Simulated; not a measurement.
# How long does CCSD(T) take for CHBGaP?

CHBGaP (SMILES [Ga][C]1=PB1) has 5 atoms, and is taken here as neutral and with spin multiplicity 1. A run at the CCSD(T)/def2-TZVP level (153 basis functions) needed 80 s, on 1 thread of an Intel Xeon at 2.5 GHz (Skylake/Cascade Lake).

Neighbour distances include: Ga–C 2.04 Å, C–P 1.79 Å, B–P 1.85 Å, B–C 1.46 Å. Single points, run with an electronic-structure code. Each run used 1 thread of an Intel Xeon at 2.5 GHz (Skylake/Cascade Lake).

| Method | Basis | Energy (hartree) | Correlation energy (hartree) | HOMO–LUMO gap (eV) | Dipole (D) | Wall time | Notes |
| --- | --- | --- | --- | --- | --- | --- | --- |
| PBE0 | def2-TZVPD (180 functions) | −2329.27372 | – | 3.67 | 0.55 | 18 s | also forces |
| CCSD(T) | def2-TZVP (153 functions) | −2327.73088 | −0.63343 | – | – | 80 s | 16 frozen orbitals |

No ratio is drawn from the two times, since the runs differ in settings.

The CCSD(T)/def2-TZVP run was launched with `dft run input.yaml --threads 1 --pin off --max-ram 2610MiB --events-out events.jsonl --progress --plain --runs-dir runs`.

Times are wall-clock times, each measured once on a host shared with other jobs, which makes it rough. The times of the program are those of a development build of December 2026. Unless noted, its times include a search for a lower state from other starts. The results hold for the settings shown, and need not be converged.
